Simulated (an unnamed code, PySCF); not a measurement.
# How long does CCSD(T) take for C2H10ClPSi2?

C2H10ClPSi2 (SMILES CC[SiH](Cl)P[SiH3]) has 16 atoms, and is taken here as neutral and with spin multiplicity 1. A run at the CCSD(T)/def2-SVP level (150 basis functions) needed 22 s in the unnamed code, on 4 threads of an Arm Neoverse V1.

Neighbour distances include: Si–Cl 2.10 Å, Si–P 2.27 to 2.28 Å, Si–C 1.89 Å, C–C 1.54 Å. Single points, computed with the unnamed code. Hardware for each run: 4 threads of an Arm Neoverse V1.

| Method | Basis | Energy (hartree) | Correlation energy (hartree) | Wall time | Notes |
| --- | --- | --- | --- | --- | --- |
| MP2 | def2-TZVPP (370 functions) | −1460.76214 | −0.94974 | 11 s | 22 frozen orbitals |
| CCSD(T) | def2-SVP (150 functions) | −1460.10232 | −0.85817 | 22 s | 22 frozen orbitals |

No cost ratio is given, since the runs differ in settings.

Another geometry was used too. Neighbour distances include: Si–Cl 2.03 Å, Si–P 2.24 Å, Si–C 1.91 Å, C–C 1.52 Å. NMR calculation, computed with PySCF 2.14.0 (with in-house routines). Settings: pcSseg-1 (180 functions); density fitting; PBE. Result: mean C shielding 167.7 ppm, mean H shielding 29.12 ppm, HOMO–LUMO gap 5.38 eV.

Another geometry was used too. Neighbour distances include: Si–Cl 2.02 Å, Si–P 2.23 to 2.24 Å, Si–C 1.91 Å, C–C 1.52 Å. Single point, computed with the unnamed code. Settings: def2-SVP (150 functions); no search from other starts. r²SCAN-D4 took 2.6 s on 4 threads of an Arm Neoverse V1. Result: energy −1462.18764 hartree.

The CCSD(T)/def2-SVP run was launched with `dft run input.yaml --threads 4 --pin off --max-ram 7830MiB --events-out events.jsonl --progress --plain --runs-dir runs`.

Each time is the wall time of a single run on a host shared with other jobs, which makes it rough. The unnamed code was a development build of December 2026, and later builds may differ in speed. Unless noted, its times include a search for a lower state from other starts. Results belong to these settings; their convergence is not shown here.
